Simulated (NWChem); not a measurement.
# Timings for MoO4: HF and PBE0

MoO4 (SMILES [O]=[Mo-3](=[O])(=[O])=[O]) has 5 atoms, and is taken here with a charge of −3 and with spin multiplicity 2. A run at the PBE0/def2-SVP level (87 basis functions) finished in 2.7 min in NWChem, on 1 thread of an AMD EPYC 9R14 (Zen 4). Every run below took under five minutes.

Neighbour distances: Mo–O 1.79 Å. Single points with forces, run with NWChem 7.3.0. Settings: def2-SVP (87 functions); unrestricted; core potential. Each run used 1 thread of an AMD EPYC 9R14 (Zen 4).
- HF: 36 s; energy −366.21943 hartree
- PBE0: 2.7 min; energy −368.19174 hartree

No ratio is drawn from the two times, since the runs differ in settings. The highest filled level lies above zero in at least one run, where the extra charge is then held only by the finite basis.

The PBE0 run was launched with `nwchem geom.nw > geom.out`.

Each time is the wall time of a single run on a host shared with other jobs, which makes it rough. Results belong to these settings; their convergence is not shown here.
